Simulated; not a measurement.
# What LDA and CCSD(T) cost for C2H8Al2

C2H8Al2 (SMILES C[CH2][AlH][AlH2]) has 12 atoms, and is taken here as neutral and with spin multiplicity 1. A run at the CCSD(T)/def2-TZVPP level (258 basis functions) finished in 11 min, on 2 threads of an Arm Neoverse V1.

Neighbour distances include: Al–Al 2.60 Å, Al–C 1.97 Å, C–C 1.53 Å, Al–H 1.60 Å. Single points, run with an electronic-structure code. Each run used 2 threads of an Arm Neoverse V1.

| Method | Basis | Energy (hartree) | Correlation energy (hartree) | HOMO–LUMO gap (eV) | Dipole (D) | Wall time | Notes |
| --- | --- | --- | --- | --- | --- | --- | --- |
| LDA | def2-TZVPP (258 functions) | −562.98230 | – | 2.73 | – | 2.3 s |  |
| BLYP-D4 | def2-TZVPP (258 functions) | −565.85578 | – | 2.91 | – | 4.0 s |  |
| B97M-V | def2-TZVPP (258 functions) | −565.78342 | – | 3.15 | – | 17 s |  |
| r²SCAN-D4 | def2-TZVPP (258 functions) | −565.77923 | – | 3.32 | 1.04 | 9.0 s | also forces |
| HSE06-D4 | def2-TZVPP (258 functions) | −565.54426 | – | 3.88 | – | 5.5 s |  |
| LC-ωPBE | def2-TZVPP (258 functions) | −565.67500 | – | 9.14 | – | 4.6 s |  |
| PBE0-D4 | def2-TZVPP (258 functions) | −565.56260 | – | 4.64 | – | 5.5 s |  |
| PBE-QIDH | def2-TZVPP (258 functions) | −565.36690 | – | – | – | 10 s | 12 frozen orbitals |
| MP2 | def2-QZVPP (494 functions) | −564.80559 | −0.54734 | – | – | 39 s | 12 frozen orbitals |
| RPA@PBE | def2-TZVPP (258 functions) | −565.15210 | −0.95954 | – | – | 9.0 s | 12 frozen orbitals |
| CCSD(T) | def2-TZVPP (258 functions) | −564.83344 | −0.59306 | – | – | 11 min | 12 frozen orbitals |

With matching settings and hardware, PBE-QIDH/def2-TZVPP took about 4.3 times as long as LDA/def2-TZVPP, RPA@PBE/def2-TZVPP about 3.9 times and CCSD(T)/def2-TZVPP about 280 times. No ratio to LDA/def2-TZVPP is drawn for r²SCAN-D4/def2-TZVPP or MP2/def2-QZVPP, since the runs differ in settings.

The CCSD(T)/def2-TZVPP run was launched with `dft run in.yaml --threads 2 --pin off --events-out ev --progress --plain --max-ram 4352MiB`.

Each time is the wall time of a single run on a shared host, where other jobs can slow it. The times of the program are those of a development build of December 2026. Unless noted, its times include a search for a lower state from other starts. The results hold for the settings shown, and need not be converged.
